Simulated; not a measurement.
# How long does HSE06 take for Ca32F63?

The system is a supercell of composition Ca32F63. A run at the HSE06 level (95 atoms, 1×1×1 shifted k mesh) needed 1.7 min, on one NVIDIA GB300 GPU and 8 threads of an Arm Neoverse V2. Every run below took under five minutes.

Cell: 95 atoms, edges of 10.843 Å, angles of 90°, 13.42 Å³ per atom. Single point with forces, populations and analysis of states, run with an electronic-structure code. Settings: plane waves to 420 eV with PAW; a 1×1×1 shifted k mesh; spin-polarised; symmetry off. HSE06 took 1.7 min on one NVIDIA GB300 GPU and 8 threads of an Arm Neoverse V2. Result: gap 2.02 eV, largest force 0.107 eV/Å, net moment 1.00 μB.

Starting cell: 95 atoms, edges of 10.843 Å, angles of 90°, 13.42 Å³ per atom. Its atoms' positions may differ from those above. Relaxation of the atoms, run with an electronic-structure code. Further output: populations. Settings: plane waves to 420 eV with PAW; a 1×1×1 shifted k mesh; spin-polarised; symmetry off. PBEsol took 9.9 s on one NVIDIA GB300 GPU and 8 threads of an Arm Neoverse V2. Result: gap 1.27 eV, net moment 1.00 μB.

The HSE06 run was launched with `dft run in.yaml --threads 8 --pin off --max-ram 118750MiB --runs-dir r --events-out ev --progress --plain --backend cuda --devices 0,`.

Each time is the wall time of a single run on a shared host, where other jobs can slow it. Other jobs may have used the GPU too. The program was a development build of December 2026, and later builds may differ in speed. With spin, its times can include a search for a lower state. Gaps lie between the cell's highest filled and lowest empty level on the k mesh. Results belong to these settings; their convergence is not shown here.
